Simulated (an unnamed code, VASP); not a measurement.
# What r²SCAN cost for Ca3SiO

The system is a crystal of composition Ca3SiO. A relaxation of cell and atoms at the r²SCAN+rVV10 level (10 atoms, 6×6×4 k mesh) took 2.6 min in the unnamed code, on 4 threads of an Arm Neoverse V1.

Starting cell: 10 atoms, space group Cmcm, edges of 6.334, 6.334 and 9.310 Å, angles of 90°, 90° and 146.1°, 20.85 Å³ per atom. Relaxation of cell and atoms, computed with the unnamed code. Settings: plane waves to 500 eV with PAW; a 6×6×4 k mesh; no spin polarisation. r²SCAN+rVV10 took 2.6 min on 4 threads of an Arm Neoverse V1. Result: relaxed volume 21.26 Å³/atom, no gap.

The cell is the same as at the start above. Single point with forces, stress and fields on a grid, run with VASP 6.6.1. Settings: plane waves to 600 eV with PAW (Ca_sv, O, Si); a 6×6×2 k mesh; no spin polarisation; PBEsol. Result: no gap, pressure 0.2 GPa, largest force 0.023 eV/Å.

The r²SCAN+rVV10 run was launched with `dft run input.yaml --threads 4 --pin off --max-ram 4608MiB --backend cpu --events-out ev --progress --plain --runs-dir out`.

Times are wall-clock times, each measured once on a host shared with other jobs, which makes it rough. The unnamed code was a development build of December 2026, and later builds may differ in speed. Results belong to these settings; their convergence is not shown here.
